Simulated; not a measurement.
# The cost of calculations on GaNHOCl

GaNHOCl has 5 atoms, and is taken here as neutral and with spin multiplicity 1. A run at the r²SCAN-D4/def2-SVP level (83 basis functions) needed 2.3 s, on 1 thread of an Arm Neoverse V1. Every run below took under ten seconds.

Neighbour distances: Ga–O 1.90 Å, N–Cl 1.83 Å, N–O 1.35 Å, N–H 1.03 Å. Single points, run with an electronic-structure code. Each run used 1 thread of an Arm Neoverse V1.
- r²SCAN-D4 (def2-SVP, 83 functions; no search from other starts): 2.3 s; energy −2514.97435 hartree
- HF (STO-3G, 38 functions): 1.0 s; energy −2483.52363 hartree

No cost ratio is given, since the runs differ in settings.

The r²SCAN-D4/def2-SVP run was launched with `dft run input.yaml --threads 1 --pin off --max-ram 2610MiB --events-out events.jsonl --progress --plain --runs-dir runs`.

Times are wall-clock times, each measured once on a shared host, where other jobs can slow it. The times of the program are those of a development build of December 2026. Unless noted, its times include a search for a lower state from other starts. The results hold for the settings shown, and need not be converged.
